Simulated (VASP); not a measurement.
# What LDA and r²SCAN cost for Na2PrO3

The system is a crystal of composition Na2PrO3. A run at the r²SCAN+U level (6 atoms, 7×7×7 k mesh) needed 4.0 h in VASP, with 1 MPI rank on an AMD EPYC (Zen 5).

Cell: 6 atoms, space group Immm, edges of 6.052 Å, angles of 145.4°, 133.5° and 59.2°, 15.08 Å³ per atom. Single points with forces and stress, computed with VASP 6.6.1. Settings: a 7×7×7 k mesh.

| Method | Basis | Gap (eV) | Pressure (GPa) | Largest force (eV/Å) | Net moment (μB) | Wall time | Hardware | Notes |
| --- | --- | --- | --- | --- | --- | --- | --- | --- |
| LDA+U | PAW (Na_pv, O, Pr), 600 eV | – | −15.5 | 1.828 | 0.90 | 63 min | 1 MPI rank, Intel Xeon | U = 5 eV on Pr; spin-polarised; total moment held; also populations |
| PBEsol+U | PAW (Na_pv, O, Pr), 600 eV | none | −12.8 | 1.842 | – | 14 min | 1 MPI rank, Intel Xeon Platinum 8488C (Sapphire Rapids) | U = 4 eV on Pr; no spin polarisation |
| r²SCAN+U | PAW (Na_pv, O, Pr), 800 eV | 0.73 | −11.8 | 1.339 | 1.00 | 4.0 h | 1 MPI rank, AMD EPYC (Zen 5) | U = 2.5 eV on Pr; spin-polarised; also populations and fields on a grid |

No ratio to LDA+U is drawn for r²SCAN+U, since the runs differ in hardware and settings. The forces show that the atoms are well away from equilibrium. The time of r²SCAN+U includes a first step with PBE, which took 1.9 h.

Each step of the r²SCAN+U run was launched with `mpirun -np 1 vasp_std > vasp.out`.

Each time is the wall time of a single run on a shared host, where other jobs can slow it. Gaps are read on the k mesh, which can miss the band edges. Some runs may not have reached the lowest state. The results hold for the settings shown, and need not be converged.
